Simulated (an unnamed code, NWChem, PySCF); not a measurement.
# What PBE and CCSD(T) cost for CH8AlB2N

CH8AlB2N (SMILES BC[N](B)[AlH2]) has 13 atoms, and is taken here as neutral and with spin multiplicity 1. A run at the CCSD(T)/def2-TZVPP level (278 basis functions) took 2.5 min in the unnamed code, on 4 threads of an Arm Neoverse V2.

Neighbour distances include: Al–N 1.81 Å, C–N 1.46 Å, B–N 1.40 Å, B–C 1.55 Å. Single points, computed with the unnamed code. Each run used 4 threads of an Arm Neoverse V2.

| Method | Basis | Energy (hartree) | Correlation energy (hartree) | HOMO–LUMO gap (eV) | Dipole (D) | Wall time | Notes |
| --- | --- | --- | --- | --- | --- | --- | --- |
| PBE-D4 | def2-TZVPP (278 functions) | −389.50922 | – | 4.07 | 1.26 | 2.8 s | also forces |
| r²SCAN-D4 | def2-TZVPP (278 functions) | −389.74203 | – | 4.68 | 1.24 | 6.0 s | also forces |
| B3LYP-D4 | def2-TZVPP (278 functions) | −389.92543 | – | 5.82 | 1.22 | 5.0 s | also forces |
| PBE0-D4 | def2-TZVPP (278 functions) | −389.56236 | – | 6.28 | – | 3.4 s |  |
| ωB97X-V | def2-TZVPP (278 functions) | −389.78832 | – | 10.78 | – | 8.0 s |  |
| B2PLYP | def2-TZVPP (278 functions) | −389.61042 | – | – | – | 6.0 s | 9 frozen orbitals |
| MP2 | def2-QZVPP (538 functions) | −389.06528 | −0.71056 | – | – | 25 s | 9 frozen orbitals |
| CCSD(T) | def2-TZVPP (278 functions) | −389.09009 | −0.74997 | – | – | 2.5 min | 9 frozen orbitals |

On like hardware and at like settings, r²SCAN-D4/def2-TZVPP took about 2.2 times as long as PBE-D4/def2-TZVPP, and B3LYP-D4/def2-TZVPP about 1.8 times. No ratio to PBE-D4/def2-TZVPP is drawn for the other higher levels, since the runs differ in settings.

Neighbour distances include: Al–N 1.81 Å, C–N 1.46 Å, B–N 1.40 Å, B–C 1.55 Å. Single points, run with PySCF 2.14.0. Each one ran with 1 thread of an Intel Xeon at 2.5 GHz (Skylake/Cascade Lake).

| Method | Basis | Energy (hartree) | HOMO–LUMO gap (eV) | Dipole (D) | Notes |
| --- | --- | --- | --- | --- | --- |
| PBE | 6-31+G* (110 functions) | −389.41876 | 4.11 | 1.29 | also forces |
| HF | def2-SVP (114 functions) | −388.09410 | 12.48 | 1.16 | also forces |
| PBE0 | def2-SVP (114 functions) | −389.30776 | 6.33 | 1.31 | also forces |
| B2PLYP | cc-pVDZ (114 functions) | −389.50726 | – | – | 9 frozen orbitals |

The geometry is the same as just above. Single points, computed with NWChem 7.3.0.

| Method | Basis | Energy (hartree) | Dipole (D) | Hardware | Notes |
| --- | --- | --- | --- | --- | --- |
| PBE | 6-31+G* | −389.41876 | – | 1 thread, Intel Xeon Platinum 8375C (Ice Lake) | also forces |
| B3LYP | 6-31G* (95 functions) | −389.82388 | 1.30 | 1 thread, Intel Xeon 6975P-C (Granite Rapids) | Cartesian functions; also forces |
| B2PLYP | cc-pVDZ (114 functions) | −389.50726 | – | 1 thread, Intel Xeon Platinum 8375C (Ice Lake) | 9 frozen orbitals |

No ratio to PBE/6-31+G* is drawn for B3LYP/6-31G* or B2PLYP/cc-pVDZ, since the runs differ in hardware or settings.

The CCSD(T)/def2-TZVPP run was launched with `dft run in.yaml --threads 4 --pin off --events-out ev --progress --plain --max-ram 10444MiB`.

Times are wall-clock times, each measured once on a host shared with other jobs, which makes it rough. The times of the unnamed code are those of a development build of December 2026. Unless noted, its times include a search for a lower state from other starts. Results belong to these settings; their convergence is not shown here.
